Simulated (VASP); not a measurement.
# Timings for Li31Cl31: PBEsol and r²SCAN

The system is a supercell of composition Li31Cl31. A run at the r²SCAN level (62 atoms, 1×1×1 shifted k mesh) took 35 min in VASP, with 4 MPI ranks on an Intel Xeon Platinum 8259CL (Cascade Lake).

Cell: 62 atoms, edges of 10.133 Å, angles of 90°, 16.78 Å³ per atom. Single points with forces and stress, computed with VASP 6.6.1. Settings: a 1×1×1 shifted k mesh; no spin polarisation; symmetry off.
- PBEsol (plane waves to 650 eV with PAW (Cl, Li_sv); also fields on a grid): 46 min with 1 MPI rank on an AMD EPYC 7R13 (Zen 3); gap 5.29 eV, pressure 0.0 GPa, largest force 0.014 eV/Å
- r²SCAN (plane waves to 720 eV with PAW (Cl, Li_sv)): 35 min with 4 MPI ranks on an Intel Xeon Platinum 8259CL (Cascade Lake); gap 5.73 eV, pressure 0.6 GPa, largest force 0.050 eV/Å

No ratio is drawn from the two times, since the runs differ in hardware and settings. The time of r²SCAN includes a first step with PBE, which took 12 min. A busy host probably lengthened the run of PBEsol.

Each step of the r²SCAN run was launched with `mpirun -np 4 vasp_std > vasp.out`.

Times are wall-clock times, each measured once on a shared host, where other jobs can slow it. Gaps lie between the cell's highest filled and lowest empty level on the k mesh. Results belong to these settings; their convergence is not shown here.
